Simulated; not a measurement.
# Nb3P at 2 levels of theory: results, times and hardware

The system is a crystal of composition Nb3P. A relaxation of cell and atoms at the r²SCAN level (16 atoms, 8×8×8 k mesh) took 7.4 min, on 4 threads of an Intel Xeon 6975P-C (Granite Rapids).

Starting cell: 16 atoms, space group I-4, edges of 7.665 Å, angles of 96.4°, 96.4° and 141.1°, 16.67 Å³ per atom. Relaxations of cell and atoms, computed with an electronic-structure code. Settings: an 8×8×8 k mesh; no spin polarisation. Each run used 4 threads of an Intel Xeon 6975P-C (Granite Rapids).

| Method | Basis | Relaxed volume (Å³/atom) | Gap (eV) | Wall time |
| --- | --- | --- | --- | --- |
| PBE | PAW, 420 eV | 16.56 | none | 3.7 min |
| r²SCAN | PAW, 500 eV | 16.48 | none | 7.4 min |

No cost ratio is given, since the runs differ in settings.

The r²SCAN run was launched with `dft run input.yaml --threads 4 --pin off --max-ram 10240MiB --backend cpu --events-out ev --progress --plain --runs-dir out`.

Times are wall-clock times, each measured once on a host shared with other jobs, which makes it rough. The times of the program are those of a development build of December 2026. The results hold for the settings shown, and need not be converged.
